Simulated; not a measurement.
GeSiH3ClF2 at 12 levels of theory: results, times and hardware

GeSiH3ClF2 (SMILES [F][Ge]([F])([SiH3])[Cl]) has 8 atoms, and is taken here as neutral and with spin multiplicity 1. A run at the CCSD(T)/def2-TZVPP level (236 basis functions) needed 2.9 min, on 4 threads of an Arm Neoverse V2.

Neighbour distances: Ge–Cl 2.13 Å, Ge–Si 2.38 Å, Ge–F 1.72 Å, Si–H 1.48 Å. Single points, run with an electronic-structure code. Each one ran with 4 threads of an Arm Neoverse V2.

Method     Basis                       Energy (hartree)  Correlation energy (hartree)  HOMO–LUMO gap (eV)  Dipole (D)  Wall time  Notes
LDA        def2-TZVPP (236 functions)  −3021.33960       –                             5.80                –           1.1 s
BLYP-D4    def2-TZVPP (236 functions)  −3028.47896       –                             5.88                –           1.8 s
B97M-V     def2-TZVPP (236 functions)  −3027.77822       –                             6.69                –           7.5 s
r²SCAN-D4  def2-TZVPP (236 functions)  −3028.28788       –                             6.61                3.58        4.3 s      also forces
HSE06-D4   def2-TZVPP (236 functions)  −3027.68810       –                             7.43                –           3.6 s
PBE0-D4    def2-TZVPP (236 functions)  −3027.71011       –                             8.20                –           3.4 s
ωB97X-V    def2-TZVPP (236 functions)  −3028.06085       –                             12.61               –           7.5 s
B2PLYP     def2-TZVPP (236 functions)  −3027.70929       –                             –                   –           4.8 s      21 frozen orbitals
MP2        def2-QZVPP (433 functions)  −3026.14720       −1.39793                      –                   –           18 s       21 frozen orbitals
RPA@PBE    def2-TZVPP (236 functions)  −3026.25585       −1.67020                      –                   –           4.3 s      21 frozen orbitals
CCSD(T)    def2-TZVPP (236 functions)  −3025.80324       −1.12771                      –                   –           2.9 min    21 frozen orbitals

At the same numerical settings on the same kind of machine, B2PLYP/def2-TZVPP took about 4.4 times as long as LDA/def2-TZVPP, RPA@PBE/def2-TZVPP about 3.9 times and CCSD(T)/def2-TZVPP about 160 times. No ratio to LDA/def2-TZVPP is drawn for r²SCAN-D4/def2-TZVPP or MP2/def2-QZVPP, since the runs differ in settings.

Neighbour distances at the start: Ge–Cl 2.17 Å, Ge–Si 2.40 Å, Ge–F 1.77 Å, Si–H 1.50 Å. Geometry optimisations, computed with an electronic-structure code. Settings: def2-SVPD (159 functions). Hardware for each run: 1 thread of an Arm Neoverse V2.

Method   Energy (hartree)  Correlation energy (hartree)  Dipole (D)  Wall time
PBE-D4   −3026.84516       –                             4.04        46 s
PBE0-D4  −3026.96091       –                             4.02        1.8 min
MP2      −3024.78420       −0.87148                      –           2.8 min

No ratio to PBE-D4 is drawn for PBE0-D4 or MP2, because of possibly different numbers of steps.

The CCSD(T)/def2-TZVPP run was launched with:
    dft run in.yaml --threads 4 --pin off --events-out ev --progress --plain --max-ram 10444MiB

Times are wall-clock times, each measured once on a shared host, where other jobs can slow it. The program was a development build of December 2026, and later builds may differ in speed. Unless noted, its times include a search for a lower state from other starts. Results belong to these settings; their convergence is not shown here.
